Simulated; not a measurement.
# What PBE and PBE0 cost for Mg2F4

Mg2F4 has 6 atoms, and is taken here with a charge of −1 and with spin multiplicity 2. A run at the PBE0-D4/def2-TZVPD level (230 basis functions) finished in 6.0 s, on 4 threads of an Arm Neoverse V2, building on an earlier run. Every run below took under ten seconds.

Neighbour distances: Mg–Mg 2.90 Å, Mg–F 1.76 to 1.90 Å. Single points, run with an electronic-structure code. Settings: def2-TZVPD (230 functions); unrestricted; no search from other starts; started from an earlier run. Each run used 4 threads of an Arm Neoverse V2.

| Method | Energy (hartree) | Wall time |
| --- | --- | --- |
| PBE-D4 | −799.47346 | 3.3 s |
| r²SCAN-D4 | −799.88464 | 7.0 s |
| PBE0-D4 | −799.49997 | 6.0 s |

No ratio to PBE-D4 is drawn for r²SCAN-D4 or PBE0-D4, because of a start from an earlier run. The highest filled level lies above zero in at least one run, where the extra charge is then held only by the finite basis.

The PBE0-D4 run was launched with `dft run in.yaml --threads 4 --pin off --events-out ev --progress --plain --max-ram 3916MiB`.

Each time is the wall time of a single run on a shared host, where other jobs can slow it. The times of the program are those of a development build of December 2026. Results belong to these settings; their convergence is not shown here.
